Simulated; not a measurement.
# How long does r²SCAN take for C4H6BCl?

C4H6BCl (SMILES BC(=C)C=CCl) has 12 atoms, and is taken here as neutral and with spin multiplicity 1. A run at the r²SCAN-D4/def2-SVP level (118 basis functions) finished in 3.9 s, on 2 threads of an AMD EPYC (Zen 3).

Neighbour distances include: C–Cl 1.72 Å, C–C 1.33 to 1.46 Å, B–C 1.55 Å, C–H 1.08 Å. Single points, computed with an electronic-structure code. Each one ran with 2 threads of an AMD EPYC (Zen 3).
- r²SCAN-D4 (def2-SVP, 118 functions; no search from other starts): 3.9 s; energy −640.59315 hartree, HOMO–LUMO gap 3.14 eV
- HF (STO-3G, 40 functions): 0.56 s; energy −631.96931 hartree

No cost ratio is given, since the runs differ in settings.

The r²SCAN-D4/def2-SVP run was launched with `dft run input.yaml --threads 2 --pin off --max-ram 5220MiB --events-out events.jsonl --progress --plain --runs-dir runs`.

Times are wall-clock times, each measured once on a shared host, where other jobs can slow it. The times of the program are those of a development build of December 2026. Unless noted, its times include a search for a lower state from other starts. The results hold for the settings shown, and need not be converged.
